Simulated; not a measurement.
# Ti6N8O: results and run times by method

The system is a supercell of composition Ti6N8O. A run at the r²SCAN level (15 atoms, 4×4×4 k mesh) took 8.0 s, on 8 threads of an Intel Xeon Platinum 8559C (Emerald Rapids). Every run below took under a minute.

Cell: 15 atoms, edges of 6.006 Å, angles of 60°, 10.21 Å³ per atom. Single points with forces, run with an electronic-structure code. Settings: no spin polarisation. Hardware for each run: 8 threads of an Intel Xeon Platinum 8559C (Emerald Rapids).

| Method | Basis | k mesh | Gap (eV) | Largest force (eV/Å) | Wall time |
| --- | --- | --- | --- | --- | --- |
| PBE | PAW (an earlier set), 420 eV | 7×7×7 | none | 0.052 | 20 s |
| PBEsol | PAW (an earlier set), 420 eV | 4×4×4 | none | 0.199 | 4.4 s |
| r²SCAN | PAW (an earlier set), 500 eV | 4×4×4 | none | 0.278 | 8.0 s |

No ratio to PBE is drawn for r²SCAN, since the runs differ in settings.

The r²SCAN run was launched with `dft run input.yaml --threads 8 --pin off --max-ram 19783MiB --backend cpu --events-out ev --progress --plain --runs-dir out`.

Each time is the wall time of a single run on a shared host, where other jobs can slow it. The program was a development build of December 2026, and later builds may differ in speed. Results belong to these settings; their convergence is not shown here.
